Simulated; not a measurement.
# GeSi2H3F: results and run times by method

GeSi2H3F (SMILES F[SiH2][Ge]#[SiH]) has 7 atoms, and is taken here as neutral and with spin multiplicity 1. A run at the r²SCAN-D4/def2-SVP level (97 basis functions) finished in 1.8 s, on 1 thread of an Intel Xeon Platinum 8488C (Sapphire Rapids).

Neighbour distances: Ge–Si 2.20 to 2.39 Å, Si–F 1.64 Å, Si–H 1.46 to 1.48 Å. Single points, run with an electronic-structure code. Each one ran with 1 thread of an Intel Xeon Platinum 8488C (Sapphire Rapids).

| Method | Basis | Energy (hartree) | HOMO–LUMO gap (eV) | Wall time | Notes |
| --- | --- | --- | --- | --- | --- |
| r²SCAN-D4 | def2-SVP (97 functions) | −2756.97957 | 1.62 | 1.8 s | no search from other starts |
| HF | STO-3G (44 functions) | −2722.59824 | – | 0.41 s |  |

No ratio is drawn from the two times, since the runs differ in settings.

The r²SCAN-D4/def2-SVP run was launched with `dft run input.yaml --threads 1 --pin off --max-ram 2610MiB --events-out events.jsonl --progress --plain --runs-dir runs`.

Each time is the wall time of a single run on a shared host, where other jobs can slow it. The program was a development build of December 2026, and later builds may differ in speed. Unless noted, its times include a search for a lower state from other starts. The results hold for the settings shown, and need not be converged.
